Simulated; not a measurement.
# Timings for C4H4FOP: r²SCAN, CCSD(T) and more

C4H4FOP (SMILES Cc1ocpc1F) has 11 atoms, and is taken here as neutral and with spin multiplicity 1. A run at the CCSD(T)/def2-SVP level (122 basis functions) finished in 32 s, on 2 threads of an Arm Neoverse V1. Every run below took under a minute.

Neighbour distances include: C–P 1.72 to 1.79 Å, C–F 1.34 Å, C–O 1.35 to 1.36 Å, C–C 1.37 to 1.48 Å. Single points, run with an electronic-structure code. Hardware for each run: 2 threads of an Arm Neoverse V1.
- MP2 (def2-TZVPP, 284 functions; 11 frozen orbitals): 14 s; energy −670.19637 hartree, correlation energy −1.26620 hartree
- CCSD(T) (def2-SVP, 122 functions; 11 frozen orbitals): 32 s; energy −669.51099 hartree, correlation energy −1.08756 hartree

No ratio is drawn from the two times, since the runs differ in settings.

Another geometry was used too. Neighbour distances include: C–P 1.71 to 1.77 Å, C–F 1.34 Å, C–O 1.34 Å, C–C 1.36 to 1.49 Å. Single point, computed with an electronic-structure code. Settings: def2-SVP (122 functions); no search from other starts. r²SCAN-D4 took 2.7 s on 2 threads of an Arm Neoverse V1. Result: energy −670.66829 hartree.

The CCSD(T)/def2-SVP run was launched with `dft run input.yaml --threads 2 --pin off --max-ram 4350MiB --events-out events.jsonl --progress --plain --runs-dir runs`.

Each time is the wall time of a single run on a shared host, where other jobs can slow it. The times of the program are those of a development build of December 2026. Unless noted, its times include a search for a lower state from other starts. The results hold for the settings shown, and need not be converged.
